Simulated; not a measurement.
# Timings for LiSn19H28: PBE, PBE0 and more

LiSn19H28 has 48 atoms, and is taken here as neutral and with spin multiplicity 2. A run at the PBE0-D4/def2-SVP level (643 basis functions) needed 9.5 s, on one NVIDIA H100 GPU and 4 threads of an AMD EPYC 7R13 (Zen 3), building on an earlier run. Every run below took under a minute.

Neighbour distances: Sn–Sn 2.81 to 3.03 Å, Li–Sn 2.95 to 3.01 Å, Sn–H 1.74 to 1.83 Å, Li–H 1.83 to 1.85 Å. Single points, run with an electronic-structure code. Settings: def2-SVP (643 functions); unrestricted; no search from other starts; density fitting; core potential; started from an earlier run. Each run used one NVIDIA H100 GPU and 4 threads of an AMD EPYC 7R13 (Zen 3).
- PBE-D4 (also forces): 8.1 s; energy −4096.30982 hartree, dipole 2.92 D
- B97M-V: 17 s; energy −4096.35907 hartree
- r²SCAN-D4: 9.5 s; energy −4097.89903 hartree
- PBE0-D4: 9.5 s; energy −4096.54009 hartree

No ratio to PBE-D4 is drawn for B97M-V, r²SCAN-D4 or PBE0-D4, since the runs differ in settings.

The PBE0-D4 run was launched with `dft run in.yaml --threads 4 --pin off --events-out ev --progress --plain --max-ram 46080MiB --backend cuda --devices 0, --max-vram 37GiB`.

Times are wall-clock times, each measured once on a shared host, where other jobs can slow it. Other jobs may have used the GPU too. The program was a development build of December 2026, and later builds may differ in speed. Results belong to these settings; their convergence is not shown here.
